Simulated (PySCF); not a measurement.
# C6H6F: results and run times by method

C6H6F has 13 atoms, and is taken here with a charge of −1 and with spin multiplicity 3, which need not be its ground state. A run at the PBE0-D3(BJ)/ma-def2-SVP level (156 basis functions) finished in 19 s in PySCF, on 1 thread of an Arm Neoverse V1.

Neighbour distances: C–F 1.34 Å, C–C 1.37 to 1.50 Å, C–H 1.09 to 1.11 Å. Single points, computed with PySCF 2.14.0 (with in-house routines). Settings: ma-def2-SVP (156 functions); unrestricted; density fitting. Each one ran with 1 thread of an Arm Neoverse V1.
- BP86-D3(BJ): 31 s; energy −331.77643 hartree
- PBE0-D3(BJ): 19 s; energy −331.39373 hartree

With matching settings and hardware, PBE0-D3(BJ) took about 0.63 times as long as BP86-D3(BJ). A ratio under one can come from fewer iterations or a quieter host. The highest filled level lies above zero in at least one run, where the extra charge is then held only by the finite basis.

Each time is the wall time of a single run on a host shared with other jobs, which makes it rough. Results belong to these settings; their convergence is not shown here.
